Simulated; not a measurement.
# Hg2Ga: results and run times by method

The system is a crystal of composition Hg2Ga. A run at the r²SCAN level (3 atoms, 12×12×14 k mesh) needed 58 s, on 1 thread of an Intel Xeon 6975P-C (Granite Rapids). Every run below took under a minute.

Cell: 3 atoms, space group P6/mmm, edges of 5.370, 5.370 and 2.942 Å, angles of 90°, 90° and 120°, 24.49 Å³ per atom. Single points with forces and stress, run with an electronic-structure code. Settings: no spin polarisation.

| Method | Basis | k mesh | Gap (eV) | Pressure (GPa) | Wall time | Hardware | Notes |
| --- | --- | --- | --- | --- | --- | --- | --- |
| PBE | PAW, 420 eV | 6×6×9 | none | 0.1 | 2.5 s | 2 threads, Intel Xeon Platinum 8488C (Sapphire Rapids) |  |
| r²SCAN | PAW, 500 eV | 12×12×14 | none | −1.5 | 58 s | 1 thread, Intel Xeon 6975P-C (Granite Rapids) | also bands on a path, DOS, Bader charges, populations and fields on a grid |

No cost ratio is given, since the runs differ in hardware and settings.

The r²SCAN run was launched with `dft run input.yaml --threads 1 --pin off --max-ram 2048MiB --backend cpu --events-out ev --progress --plain --runs-dir out`.

Times are wall-clock times, each measured once on a shared host, where other jobs can slow it. The program was a development build of December 2026, and later builds may differ in speed. Results belong to these settings; their convergence is not shown here.
